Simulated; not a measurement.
# Timings for LiGeSiH3ClF: HF and r²SCAN

LiGeSiH3ClF has 8 atoms, and is taken here as neutral and with spin multiplicity 1. A run at the r²SCAN-D4/def2-SVP level (106 basis functions) needed 2.2 s, on 2 threads of an Arm Neoverse V2. Every run below took under ten seconds.

Neighbour distances include: Ge–Cl 2.21 Å, Ge–Si 2.63 Å, Ge–F 1.98 Å, Li–Ge 2.82 Å. Single points, run with an electronic-structure code. Hardware for each run: 2 threads of an Arm Neoverse V2.
- r²SCAN-D4 (def2-SVP, 106 functions; no search from other starts): 2.2 s; energy −2935.16249 hartree
- HF (STO-3G, 49 functions): 0.22 s; energy −2899.05549 hartree

No cost ratio is given, since the runs differ in settings.

The r²SCAN-D4/def2-SVP run was launched with `dft run input.yaml --threads 2 --pin off --max-ram 4350MiB --events-out events.jsonl --progress --plain --runs-dir runs`.

Each time is the wall time of a single run on a host shared with other jobs, which makes it rough. The program was a development build of December 2026, and later builds may differ in speed. Unless noted, its times include a search for a lower state from other starts. Results belong to these settings; their convergence is not shown here.
